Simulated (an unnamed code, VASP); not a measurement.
# How long does r²SCAN take for ScH?

The system is a crystal of composition ScH. A relaxation of cell and atoms at the r²SCAN level (2 atoms, 8×8×8 k mesh) took 11 s in the unnamed code, on 2 threads of an Intel Xeon at 2.5 GHz (Skylake/Cascade Lake).

Starting cell: 2 atoms, space group Fm-3m, edges of 3.287 Å, angles of 60°, 12.56 Å³ per atom. Relaxation of cell and atoms, computed with the unnamed code. Settings: plane waves to 500 eV with PAW; an 8×8×8 k mesh; no spin polarisation. r²SCAN took 11 s on 2 threads of an Intel Xeon at 2.5 GHz (Skylake/Cascade Lake). Result: relaxed volume 11.68 Å³/atom, no gap.

Another cell: 2 atoms, space group Fm-3m, edges of 3.212 Å, angles of 60°, 11.72 Å³ per atom. Single point, run with VASP 6.6.1. Settings: plane waves to 500 eV with PAW (H, Sc_sv); a 16×16×16 k mesh; no spin polarisation; PBE. Result: no gap, pressure 0.1 GPa.

The r²SCAN run was launched with `dft run input.yaml --threads 2 --pin off --max-ram 5120MiB --backend cpu --events-out ev --progress --plain --runs-dir out`.

Times are wall-clock times, each measured once on a host shared with other jobs, which makes it rough. The times of the unnamed code are those of a development build of December 2026. The results hold for the settings shown, and need not be converged.
